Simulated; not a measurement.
# C3H9AlOS: results and run times by method

C3H9AlOS (SMILES C[CH2][Al]([SH])[O]C) has 15 atoms, and is taken here as neutral and with spin multiplicity 1. A run at the CCSD(T)/def2-TZVPP level (334 basis functions) took 9.0 s, on one NVIDIA H100 GPU and 2 threads of an AMD EPYC 7R13 (Zen 3). Every run below took under ten seconds.

Neighbour distances include: Al–S 2.19 Å, Al–O 1.68 Å, Al–C 1.95 Å, C–O 1.39 Å. Single points, run with an electronic-structure code. Each run used one NVIDIA H100 GPU and 2 threads of an AMD EPYC 7R13 (Zen 3).

| Method | Basis | Energy (hartree) | Correlation energy (hartree) | HOMO–LUMO gap (eV) | Dipole (D) | Wall time | Notes |
| --- | --- | --- | --- | --- | --- | --- | --- |
| PBE-D4 | def2-TZVPP (334 functions) | −835.22554 | – | 5.40 | 1.04 | 2.4 s | also forces |
| r²SCAN-D4 | def2-TZVPP (334 functions) | −835.61472 | – | 6.07 | 1.11 | 3.1 s | also forces |
| PBE0-D4 | def2-TZVPP (334 functions) | −835.30365 | – | 7.45 | – | 2.4 s |  |
| ωB97M-V | def2-TZVPP (334 functions) | −835.64464 | – | 11.16 | 1.09 | 6.0 s | also forces |
| ωB97X-V | def2-TZVPP (334 functions) | −835.61877 | – | 11.69 | – | 3.3 s |  |
| B2PLYP | def2-TZVPP (334 functions) | −835.37085 | – | – | – | 3.6 s | 14 frozen orbitals |
| MP2 | def2-QZVPP (638 functions) | −834.47537 | −1.09209 | – | – | 4.6 s | 14 frozen orbitals |
| CCSD(T) | def2-TZVPP (334 functions) | −834.47712 | −1.12157 | – | – | 9.0 s | 14 frozen orbitals |

No ratio to PBE-D4/def2-TZVPP is drawn for the higher levels, because of different settings or a GPU on a shared host.

The CCSD(T)/def2-TZVPP run was launched with `dft run in.yaml --threads 2 --pin off --events-out ev --progress --plain --max-ram 22528MiB --backend cuda --devices 0, --max-vram 18GiB`.

Each time is the wall time of a single run on a host shared with other jobs, which makes it rough. Other jobs may have used the GPU too. The program was a development build of December 2026, and later builds may differ in speed. Unless noted, its times include a search for a lower state from other starts. Results belong to these settings; their convergence is not shown here.
